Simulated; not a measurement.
C3H10O4Zr at 10 levels of theory: results, times and hardware

C3H10O4Zr has 18 atoms, and is taken here as neutral and with spin multiplicity 1. A run at the CCSD(T)/def2-SVP level (172 basis functions) needed 89 s, on 8 threads of an AMD EPYC 7R43 (Zen 3). Every run below took under five minutes.

Neighbour distances include: Zr–O 1.93 Å, C–O 1.39 Å, C–C 1.52 Å, O–H 0.95 Å. Single points, run with an electronic-structure code. Settings: core potential. Each run used 8 threads of an AMD EPYC 7R43 (Zen 3).

Method     Basis                     Energy (hartree)  Dipole (D)  Wall time  Notes
LDA        def2-TZVPP                −465.36661        0.12        3.4 s      also forces
PBE-D4     def2-TZVPP                −468.28953        0.14        4.8 s      also forces
B97M-V     def2-TZVPP                −468.66845        0.23        16 s       also forces
r²SCAN-D4  def2-TZVPP                −468.55757        0.15        7.8 s      also forces
B3LYP-D4   def2-TZVPP                −468.79854        0.14        9.2 s      also forces
PBE0-D4    def2-TZVPP                −468.27554        0.16        9.2 s      also forces
ωB97M-V    def2-TZVPP                −468.50824        0.20        19 s       also forces
PBE-QIDH   def2-TZVPP                −468.15499        –           13 s
MP2        def2-TZVPP                −467.71184        –           9.3 s
CCSD(T)    def2-SVP (172 functions)  −466.88160        –           89 s

At the same numerical settings on the same kind of machine, r²SCAN-D4/def2-TZVPP took about 1.6 times as long as PBE-D4/def2-TZVPP, and ωB97M-V/def2-TZVPP about 3.9 times. No ratio to PBE-D4/def2-TZVPP is drawn for PBE-QIDH/def2-TZVPP, MP2/def2-TZVPP or CCSD(T)/def2-SVP, since the runs differ in settings.

The CCSD(T)/def2-SVP run was launched with:
    dft run input.yaml --threads 8 --pin off --max-ram 18432MiB --backend cpu --events-out ev --progress --plain --runs-dir out

Each time is the wall time of a single run on a host shared with other jobs, which makes it rough. The program was a development build of December 2026, and later builds may differ in speed. Unless noted, its times include a search for a lower state from other starts. Results belong to these settings; their convergence is not shown here.
